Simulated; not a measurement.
# CuPO4: results and run times by method

The system is a crystal of composition CuPO4. A run at the HSE06 level (6 atoms, 4×4×4 k mesh) finished in 48 s, on 4 threads of an Arm Neoverse V1. Every run below took under a minute.

Cell: 6 atoms, space group I-4, edges of 4.546 Å, angles of 105.3°, 105.3° and 118.1°, 11.84 Å³ per atom. Single points with forces, stress and bands on a path, run with an electronic-structure code. Settings: no spin polarisation. Each run used 4 threads of an Arm Neoverse V1.

| Method | Basis | k mesh | Gap (eV) | Pressure (GPa) | Largest force (eV/Å) | Wall time |
| --- | --- | --- | --- | --- | --- | --- |
| PBE | PAW, 420 eV | 8×8×8 | 0.30 | 6.9 | 0.422 | 8.8 s |
| r²SCAN | PAW, 500 eV | 8×8×8 | 0.51 | 0.0 | 0.004 | 15 s |
| HSE06 | PAW, 420 eV | 4×4×4 | 1.78 | −1.3 | 0.241 | 48 s |
| PBE0 | PAW, 420 eV | 4×4×4 | 2.54 | −1.5 | 0.257 | 48 s |

No ratio to PBE is drawn for r²SCAN, HSE06 or PBE0, since the runs differ in settings.

Starting cell: 6 atoms, space group I-4, edges of 4.664 Å, angles of 106.9°, 106.9° and 114.8°, 12.93 Å³ per atom. Relaxations of cell and atoms, computed with an electronic-structure code. Settings: a 6×6×6 k mesh; no spin polarisation. Hardware for each run: 4 threads of an Arm Neoverse V1.

| Method | Basis | Relaxed volume (Å³/atom) | Gap (eV) | Wall time | Notes |
| --- | --- | --- | --- | --- | --- |
| LDA | PAW, 420 eV | 11.31 | 0.37 | 42 s |  |
| r²SCAN | PAW, 500 eV | 11.84 | 0.51 | 57 s | also fields on a grid |

No ratio is drawn from the two times, since the runs differ in settings.

The HSE06 run was launched with `dft run input.yaml --threads 4 --pin off --max-ram 5529MiB --backend cpu --events-out ev --progress --plain --runs-dir out`.

Times are wall-clock times, each measured once on a shared host, where other jobs can slow it. The times of the program are those of a development build of December 2026. Gaps are read on the k mesh, which can miss the band edges. The results hold for the settings shown, and need not be converged.
